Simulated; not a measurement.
# The cost of calculations on C6H8S2

C6H8S2 (SMILES Cc1cc(C)c(S)s1) has 16 atoms, and is taken here as neutral and with spin multiplicity 1. A run at the CCSD(T)/def2-SVP level (160 basis functions) needed 46 s, on 4 threads of an Arm Neoverse V1.

Neighbour distances: C–S 1.74 to 1.77 Å, C–C 1.37 to 1.50 Å, S–H 1.36 Å, C–H 1.09 to 1.10 Å. Single points, run with an electronic-structure code. Each run used 4 threads of an Arm Neoverse V1.

| Method | Basis | Energy (hartree) | Correlation energy (hartree) | Wall time | Notes |
| --- | --- | --- | --- | --- | --- |
| MP2 | def2-TZVPP (382 functions) | −1028.35914 | −1.33849 | 14 s | 16 frozen orbitals |
| CCSD(T) | def2-SVP (160 functions) | −1027.68146 | −1.19160 | 46 s | 16 frozen orbitals |

No cost ratio is given, since the runs differ in settings.

Another geometry was used too. Neighbour distances: C–S 1.74 to 1.76 Å, C–C 1.36 to 1.50 Å, S–H 1.33 Å, C–H 1.08 to 1.09 Å. Single point, computed with an electronic-structure code. Settings: def2-SVP (160 functions); no search from other starts. r²SCAN-D4 took 2.4 s on 4 threads of an Arm Neoverse V1. Result: energy −1029.22297 hartree.

The CCSD(T)/def2-SVP run was launched with `dft run input.yaml --threads 4 --pin off --max-ram 7830MiB --events-out events.jsonl --progress --plain --runs-dir runs`.

Times are wall-clock times, each measured once on a host shared with other jobs, which makes it rough. The times of the program are those of a development build of December 2026. Unless noted, its times include a search for a lower state from other starts. Results belong to these settings; their convergence is not shown here.
